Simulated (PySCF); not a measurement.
How long does PBE0 take for C6H5OS?

C6H5OS (SMILES C=Cc1ccoc1[S-]) has 13 atoms, and is taken here with a charge of −1 and with spin multiplicity 1. An NMR calculation at the PBE0/pcSseg-1 level (168 basis functions) took 23 s in PySCF, on 1 thread of an Intel Xeon Platinum 8488C (Sapphire Rapids).

Neighbour distances: C–S 1.68 Å, C–O 1.36 to 1.37 Å, C–C 1.34 to 1.43 Å, C–H 1.07 to 1.08 Å. NMR calculations, run with PySCF 2.14.0 (with in-house routines). Settings: density fitting. Hardware for each run: 1 thread of an Intel Xeon Platinum 8488C (Sapphire Rapids).

Method  Basis                         Mean C shielding (ppm)  Mean H shielding (ppm)  HOMO–LUMO gap (eV)  Wall time  Notes
PBE0    pcSseg-1 (168 functions)      54.2                    25.44                   4.59                23 s       continuum solvent, acetone; also field gradients and a triplet excitation
ωB97X   aug-pcSseg-1 (260 functions)  54.7                    25.79                   5.75                52 s

No ratio is drawn from the two times, since the runs differ in settings.

Each time is the wall time of a single run on a shared host, where other jobs can slow it. The results hold for the settings shown, and need not be converged.
